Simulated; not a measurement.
How long does r²SCAN take for CuBHSO2F?

CuBHSO2F has 7 atoms, and is taken here as neutral and with spin multiplicity 1. A run at the r²SCAN-D4/def2-SVP level (110 basis functions) finished in 2.2 s, on 2 threads of an Arm Neoverse V2. Every run below took under ten seconds.

Neighbour distances include: Cu–F 1.67 Å, Cu–O 1.74 Å, Cu–B 2.08 Å, S–O 1.68 Å. Single points, run with an electronic-structure code. Each run used 2 threads of an Arm Neoverse V2.

Method     Basis                     Energy (hartree)  Wall time  Notes
r²SCAN-D4  def2-SVP (110 functions)  −2313.76582       2.2 s      no search from other starts
HF         STO-3G (48 functions)     −2284.10597       1.9 s

No ratio is drawn from the two times, since the runs differ in settings.

The r²SCAN-D4/def2-SVP run was launched with:
    dft run input.yaml --threads 2 --pin off --max-ram 4350MiB --events-out events.jsonl --progress --plain --runs-dir runs

Times are wall-clock times, each measured once on a host shared with other jobs, which makes it rough. The times of the program are those of a development build of December 2026. Unless noted, its times include a search for a lower state from other starts. Results belong to these settings; their convergence is not shown here.
